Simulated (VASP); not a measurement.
# Timings for Si7P: PBE and r²SCAN

The system is a crystal of composition Si7P. A run at the r²SCAN level (8 atoms, 6×6×6 k mesh) took 3.5 min in VASP, with 1 MPI rank on an AMD EPYC (Zen 5). Every run below took under five minutes.

Cell: 8 atoms, space group P-43m, edges of 5.429 Å, angles of 90°, 20.01 Å³ per atom. Single points with forces, stress and fields on a grid, computed with VASP 6.6.1. Settings: a 6×6×6 k mesh; no spin polarisation.
- PBE (plane waves to 520 eV with PAW (P, Si)): 34 s with 1 MPI rank on an Intel Xeon 6975P-C (Granite Rapids); no gap, pressure −0.1 GPa, largest force 0.002 eV/Å
- r²SCAN (plane waves to 550 eV with PAW (P, Si)): 3.5 min with 1 MPI rank on an AMD EPYC (Zen 5); no gap, pressure −1.7 GPa, largest force 0.014 eV/Å

No ratio is drawn from the two times, since the runs differ in hardware and settings. The time of r²SCAN includes a first step with PBE, which took 49 s.

Each step of the r²SCAN run was launched with `mpirun -np 1 vasp_std > vasp.out`.

Each time is the wall time of a single run on a host shared with other jobs, which makes it rough. The results hold for the settings shown, and need not be converged.
